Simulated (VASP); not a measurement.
How long does r²SCAN take for Sr2WCoO6?

The system is a slab of composition Sr2WCoO6. A run at the r²SCAN level (10 atoms, 4×4×1 k mesh) took 37 min in VASP, with 1 MPI rank on an Intel Xeon.

Cell: 10 atoms, edges of 5.627, 5.718 and 17.479 Å, angles of 90°, 90° and 121.6°. Single point with forces and stress, computed with VASP 6.6.1. Settings: plane waves to 580 eV with PAW (Co, O, Sr_sv, W_sv); a 4×4×1 k mesh; no spin polarisation. r²SCAN took 37 min with 1 MPI rank on an Intel Xeon. Result: no gap, largest force 8.216 eV/Å.

The forces show that the atoms are well away from equilibrium. The time of r²SCAN includes a first step with PBE, which took 13 min.

Another structure of this composition: 10 atoms, edges of 5.768, 5.770 and 15.167 Å, angles of 90°, 90° and 120°. Single point with forces, stress and populations, computed with VASP 6.6.1. Settings: plane waves to 520 eV with PAW (Co, O, Sr_sv, W_sv); a 4×4×1 k mesh; spin-polarised. LDA+U (U = 3.25 eV on Co, 2.67 eV on O) took 26 min with 1 MPI rank on an AMD EPYC (Zen 5). Result: gap 1.34 eV, largest force 0.687 eV/Å, net moment 1.00 μB.

The forces show that the atoms are well away from equilibrium.

Each step of the r²SCAN run was launched with:
    mpirun -np 1 vasp_std > vasp.out

Each time is the wall time of a single run on a host shared with other jobs, which makes it rough. Gaps lie between the cell's highest filled and lowest empty level on the k mesh. The results hold for the settings shown, and need not be converged.
